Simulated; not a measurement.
# BeIn14O24: results and run times by method

The system is a supercell of composition BeIn14O24 with a charge of −4 per cell. A run at the HSE06 level (39 atoms, 1×1×1 shifted k mesh) finished in 20 s, on 8 threads of an Intel Xeon 6975P-C (Granite Rapids). Every run below took under a minute.

Cell: 39 atoms, edges of 8.910 Å, angles of 109.5°, 13.96 Å³ per atom. Single points with forces, run with an electronic-structure code. Settings: no spin polarisation. Hardware for each run: 8 threads of an Intel Xeon 6975P-C (Granite Rapids).

| Method | Basis | k mesh | Gap (eV) | Largest force (eV/Å) | Wall time |
| --- | --- | --- | --- | --- | --- |
| LDA | PAW (an earlier set), 420 eV | 1×1×1 shifted | 3.09 | 0.538 | 2.0 s |
| PBE | PAW (an earlier set), 420 eV | 2×2×2 shifted | 2.06 | 0.040 | 5.6 s |
| r²SCAN | PAW (an earlier set), 500 eV | 1×1×1 shifted | 3.68 | 0.352 | 3.3 s |
| HSE06 | PAW (an earlier set), 420 eV | 1×1×1 shifted | 4.70 | 0.548 | 20 s |

On like hardware and at like settings, HSE06 took about 10 times as long as LDA. No ratio to LDA is drawn for r²SCAN, since the runs differ in settings. From LDA to HSE06 the gap goes from 3.09 to 4.70 eV.

The HSE06 run was launched with `dft run input.yaml --threads 8 --pin off --max-ram 19783MiB --backend cpu --events-out ev --progress --plain --runs-dir out`.

Times are wall-clock times, each measured once on a host shared with other jobs, which makes it rough. The program was a development build of December 2026, and later builds may differ in speed. Gaps lie between the cell's highest filled and lowest empty level on the k mesh. The 1×1×1 mesh is coarse, and a denser one would cost more. Results belong to these settings; their convergence is not shown here.
